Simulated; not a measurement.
# How long does HSE06 take for Mg8Al15SbO32?

The system is a supercell of composition Mg8Al15SbO32 with a charge of +2 per cell. A run at the HSE06 level (56 atoms, 1×1×1 shifted k mesh) finished in 54 s, on one NVIDIA H100 GPU and 2 threads of an AMD EPYC 7R13 (Zen 3). Every run below took under a minute.

Cell: 56 atoms, edges of 8.106 Å, angles of 90°, 9.51 Å³ per atom. Single point with forces, populations and analysis of states, computed with an electronic-structure code. Settings: plane waves to 420 eV with PAW; a 1×1×1 shifted k mesh; no spin polarisation; symmetry off. HSE06 took 54 s on one NVIDIA H100 GPU and 2 threads of an AMD EPYC 7R13 (Zen 3). Result: gap 6.34 eV, largest force 0.416 eV/Å.

Starting cell: 56 atoms, edges of 8.106 Å, angles of 90°, 9.51 Å³ per atom. Its atoms' positions may differ from those above. Relaxation of the atoms, computed with an electronic-structure code. Further output: populations. Settings: plane waves to 420 eV with PAW; a 1×1×1 shifted k mesh; no spin polarisation; symmetry off. PBEsol took 20 s on one NVIDIA H100 GPU and 2 threads of an AMD EPYC 7R13 (Zen 3). Result: gap 4.48 eV.

The HSE06 run was launched with `dft run in.yaml --threads 2 --pin off --max-ram 30400MiB --runs-dir r --events-out ev --progress --plain --backend cuda --devices 0, --max-vram 18GiB`.

Each time is the wall time of a single run on a shared host, where other jobs can slow it. Other jobs may have used the GPU too. The program was a development build of December 2026, and later builds may differ in speed. Gaps lie between the cell's highest filled and lowest empty level on the k mesh. The 1×1×1 mesh is coarse, and a denser one would cost more. The results hold for the settings shown, and need not be converged.
